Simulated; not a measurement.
# TaH2OCl4F: results and run times by method

TaH2OCl4F has 9 atoms, and is taken here as neutral and with spin multiplicity 1. A geometry optimisation at the BHLYP-D4/def2-SVP level (142 basis functions) took 40 s, on 4 threads of an Intel Xeon Platinum 8581C (Emerald Rapids). Every run below took under a minute.

Neighbour distances at the start: Ta–Cl 2.26 to 2.33 Å, Ta–F 1.91 Å, O–H 0.95 to 0.98 Å. No bond of normal length joins TaCl4F and H2O, which come within 2.13 Å. Geometry optimisation, run with an electronic-structure code. Settings: def2-SVP (142 functions); core potential. BHLYP-D4 took 40 s on 4 threads of an Intel Xeon Platinum 8581C (Emerald Rapids). Result: energy −2073.52586 hartree, dipole 4.26 D.

Neighbour distances at the start: Ta–Cl 2.31 to 2.44 Å, Ta–F 1.85 Å, O–H 0.98 to 0.99 Å. No bond of normal length joins TaCl4F and H2O, which come within 2.57 Å. Geometry optimisation, computed with an electronic-structure code. Settings: def2-SVP (142 functions); core potential. PBE took 49 s on 4 threads of an Arm Neoverse N1. Result: energy −2072.82773 hartree, dipole 4.57 D.

The BHLYP-D4 run was launched with `dft run input.yaml --threads 4 --pin off --max-ram 5120MiB --backend cpu --events-out ev --progress --plain --runs-dir out`.

Times are wall-clock times, each measured once on a shared host, where other jobs can slow it. The times of the program are those of a development build of December 2026. Unless noted, its times include a search for a lower state from other starts. Results belong to these settings; their convergence is not shown here.
